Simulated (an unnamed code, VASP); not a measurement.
# Ir16: results and run times by method

The system is an interface cell of composition Ir16. A relaxation of the atoms and part of the cell at the r²SCAN+rVV10 level (16 atoms, 16×16×5 k mesh) needed 18 min in the unnamed code, on 8 threads of an Arm Neoverse V1.

Starting cell: 16 atoms, edges of 2.711, 6.062 and 14.967 Å, angles of 90°, 90° and 102.9°. Relaxation of the atoms and part of the cell, run with the unnamed code. Settings: plane waves to 500 eV with PAW (an earlier set); a 16×16×5 k mesh; no spin polarisation. r²SCAN+rVV10 took 18 min on 8 threads of an Arm Neoverse V1. Result: no gap.

Another structure of this composition, at the start: 16 atoms, edges of 2.737, 6.704 and 14.705 Å, angles of 90°. Relaxation of the atoms, run with VASP 6.6.1. Settings: plane waves to 450 eV with PAW (Ir); a 9×4×3 k mesh; no spin polarisation; PBE. Result: no gap.

The r²SCAN+rVV10 run was launched with `dft run input.yaml --threads 8 --pin off --max-ram 22528MiB --backend cpu --events-out ev --progress --plain --runs-dir out`.

Times are wall-clock times, each measured once on a shared host, where other jobs can slow it. The times of the unnamed code are those of a development build of December 2026. The results hold for the settings shown, and need not be converged.
